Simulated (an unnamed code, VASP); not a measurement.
# What HSE06 cost for Al33N31

The system is a supercell of composition Al33N31 with a charge of +1 per cell. A run at the HSE06 level (64 atoms, 1×1×1 shifted k mesh) needed 13 s in the unnamed code, on one NVIDIA GB200 GPU and 8 threads of an Arm Neoverse V2.

Cell: 64 atoms, edges of 8.755 Å, angles of 90°, 10.49 Å³ per atom. Single point with forces, populations and analysis of states, computed with the unnamed code. Settings: plane waves to 420 eV with PAW; a 1×1×1 shifted k mesh; spin-polarised; symmetry off; total moment held. HSE06 took 13 s on one NVIDIA GB200 GPU and 8 threads of an Arm Neoverse V2. Result: gap 1.28 eV, largest force 0.135 eV/Å, net moment 1.00 μB.

The cell is the same as above. Single point with forces, stress, populations and fields on a grid, computed with VASP 6.6.1. Settings: plane waves to 520 eV with PAW (Al, N); a 1×1×1 shifted k mesh; spin-polarised; symmetry off; total moment held. PBEsol result: largest force 0.222 eV/Å, net moment 1.00 μB.

The HSE06 run was launched with `dft run in.yaml --threads 8 --pin off --max-ram 118750MiB --runs-dir r --events-out ev --progress --plain --backend cuda --devices 0, --max-vram 170GiB`.

Each time is the wall time of a single run on a host shared with other jobs, which makes it rough. Other jobs may have used the GPU too. The unnamed code was a development build of December 2026, and later builds may differ in speed. With spin, its times can include a search for a lower state. Gaps lie between the cell's highest filled and lowest empty level on the k mesh. The 1×1×1 mesh is coarse, and a denser one would cost more. Results belong to these settings; their convergence is not shown here.
